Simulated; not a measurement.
# Al2O3: results and run times by method

Al2O3 has 5 atoms, and is taken here as neutral and with spin multiplicity 1. A run at the CCSD(T)/def2-TZVPP level (177 basis functions) took 27 s, on 4 threads of an Arm Neoverse V1, building on an earlier run. Every run below took under a minute.

Neighbour distances: Al–O 1.83 to 2.12 Å, O–O 1.46 to 1.48 Å. Single points, computed with an electronic-structure code. Settings: no search from other starts; started from an earlier run. Each one ran with 4 threads of an Arm Neoverse V1.
- PBE-D4 (def2-TZVP, 167 functions; also forces): 1.6 s; energy −710.04948 hartree, HOMO–LUMO gap 2.19 eV, dipole 2.35 D
- r²SCAN-D4 (def2-TZVP, 167 functions): 2.9 s; energy −710.35669 hartree, HOMO–LUMO gap 2.41 eV
- HSE06-D4 (def2-TZVP, 167 functions): 1.8 s; energy −710.03208 hartree, HOMO–LUMO gap 3.09 eV
- PBE0-D4 (def2-TZVP, 167 functions): 1.8 s; energy −710.05282 hartree, HOMO–LUMO gap 3.82 eV
- PBE-QIDH (def2-TZVP, 167 functions; 13 frozen orbitals): 3.3 s; energy −709.81826 hartree
- CCSD(T) (def2-TZVPP, 177 functions; 13 frozen orbitals): 27 s; energy −709.26422 hartree, correlation energy −0.89570 hartree

No ratio to PBE-D4/def2-TZVP is drawn for the higher levels, since the runs differ in settings.

The CCSD(T)/def2-TZVPP run was launched with `dft run in.yaml --threads 4 --pin off --events-out ev --progress --plain --max-ram 4787MiB`.

Times are wall-clock times, each measured once on a shared host, where other jobs can slow it. The times of the program are those of a development build of December 2026. The results hold for the settings shown, and need not be converged.
